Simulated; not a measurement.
How long does B97 take for AlSiH2SCl?

AlSiH2SCl has 6 atoms, and is taken here with a charge of −1 and with spin multiplicity 2. A run at the B97/6-31++G** level (100 basis functions) took 13 s, on 2 threads of an Intel Xeon Platinum 8488C (Sapphire Rapids).

Neighbour distances include: Si–Cl 2.06 Å, Si–S 2.18 Å, Al–S 2.18 Å, Al–Si 2.31 Å. Single point with forces, computed with an electronic-structure code. Settings: def2-mTZVP (94 functions); unrestricted. r²SCANh-D3(BJ)-ATM took 5.5 s on 2 threads of an Intel Xeon Platinum 8488C (Sapphire Rapids). Result: energy −1391.52659 hartree.

Another geometry was used too. Neighbour distances include: Si–Cl 1.82 Å, Si–S 2.08 Å, Al–S 2.13 Å, Al–Si 2.39 Å. No bond of normal length joins AlSiHSCl and H, which come within 1.82 Å. The geometry need not be a minimum. Single point with forces, computed with an electronic-structure code. Settings: 6-31++G** (100 functions); unrestricted. B97 took 13 s on 2 threads of an Intel Xeon Platinum 8488C (Sapphire Rapids). Result: energy −1391.28839 hartree.

The B97/6-31++G** run was launched with:
    dft run in.yaml --threads 2 --pin off --events-out ev --progress --plain --max-ram 4352MiB

Each time is the wall time of a single run on a host shared with other jobs, which makes it rough. The program was a development build of December 2026, and later builds may differ in speed. Unless noted, its times include a search for a lower state from other starts. Results belong to these settings; their convergence is not shown here.
